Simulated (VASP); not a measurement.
K2Y: results and run times by method

The system is a crystal of composition K2Y. A run at the HSE06 level (3 atoms, 2×2×3 k mesh) finished in 3.6 min in VASP, with 1 MPI rank on an Intel Xeon Platinum 8488C (Sapphire Rapids).

Cell: 3 atoms, space group P-3m1, edges of 5.490, 5.490 and 3.937 Å, angles of 90°, 90° and 120°, 34.26 Å³ per atom. Single points with forces and stress, computed with VASP 6.6.1. Settings: no spin polarisation.

Method  Basis                     k mesh  Gap (eV)  Pressure (GPa)  Largest force (eV/Å)  Wall time  Hardware
PBE     PAW (K_sv, Y_sv), 500 eV  7×7×9   none      7.4             0.006                 2.7 min    1 MPI rank, AMD EPYC (Zen 5)
HSE06   PAW (K_sv, Y_sv), 400 eV  2×2×3   none      8.7             0.026                 3.6 min    1 MPI rank, Intel Xeon Platinum 8488C (Sapphire Rapids)

No cost ratio is given, since the runs differ in hardware and settings. The time of HSE06 includes a first step with PBE, which took 9.2 s. A busy host probably lengthened the run of HSE06.

Each step of the HSE06 run was launched with:
    mpirun -np 1 vasp_std > vasp.out

Times are wall-clock times, each measured once on a host shared with other jobs, which makes it rough. The 2×2×3 mesh is coarse, and a denser one would cost more. Results belong to these settings; their convergence is not shown here.
